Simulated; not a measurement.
# C4H3F3N2 at 2 levels of theory: results, times and hardware

C4H3F3N2 (SMILES FC(F)(F)c1c[nH]cn1) has 12 atoms, and is taken here as neutral and with spin multiplicity 3, which need not be its ground state. A run at the PBE0/def2-SVPD level (213 basis functions) took 21 s, on 2 threads of an Arm Neoverse V1. Every run below took under a minute.

Neighbour distances include: C–F 1.35 to 1.36 Å, C–N 1.32 to 1.38 Å, C–C 1.39 to 1.50 Å, N–H 1.02 Å. Single point, run with an electronic-structure code. Settings: def2-SVPD (213 functions); unrestricted. PBE0 took 21 s on 2 threads of an Arm Neoverse V1. Result: energy −562.14535 hartree.

Another geometry was used too. Neighbour distances include: C–F 1.34 to 1.35 Å, C–N 1.30 to 1.36 Å, C–C 1.37 to 1.49 Å, N–H 1.01 Å. Single point, computed with an electronic-structure code. Settings: def2-SVP (141 functions); unrestricted; no search from other starts. r²SCAN-D4 took 8.1 s on 2 threads of an Arm Neoverse V1. Result: energy −562.41405 hartree.

The PBE0/def2-SVPD run was launched with `dft run input.yaml --threads 2 --pin off --max-ram 5220MiB --events-out events.jsonl --progress --plain --runs-dir runs`.

Times are wall-clock times, each measured once on a host shared with other jobs, which makes it rough. The times of the program are those of a development build of December 2026. Unless noted, its times include a search for a lower state from other starts. Results belong to these settings; their convergence is not shown here.
